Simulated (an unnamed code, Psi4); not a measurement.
What MP2 cost for C2H6FIn

C2H6FIn has 10 atoms, and is taken here with a charge of +1 and with spin multiplicity 2. A run at the MP2/def2-mTZVPP level (128 basis functions) finished in 14 s in the unnamed code, on 2 threads of an Arm Neoverse V1.

Neighbour distances include: In–C 2.23 Å, C–F 1.43 Å, C–C 1.51 Å, In–H 1.74 Å. Single point, run with Psi4 1.11. Settings: def2-SVPD (143 functions); unrestricted; density fitting; core potential; B3LYP. Result: energy −369.35768 hartree.

Another geometry was used too. Neighbour distances include: In–C 2.20 Å, C–F 1.41 Å, C–C 1.50 Å, In–H 1.73 Å. Single point with forces, run with the unnamed code. Settings: def2-mTZVPP (128 functions); restricted open-shell; core potential. MP2 (7 frozen orbitals) took 14 s on 2 threads of an Arm Neoverse V1. Result: energy −368.19117 hartree, correlation energy −0.61854 hartree.

The MP2/def2-mTZVPP run was launched with:
    dft run in.yaml --threads 2 --pin off --events-out ev --progress --plain --max-ram 4352MiB

Times are wall-clock times, each measured once on a host shared with other jobs, which makes it rough. The times of the unnamed code are those of a development build of December 2026. Unless noted, its times include a search for a lower state from other starts. The results hold for the settings shown, and need not be converged.
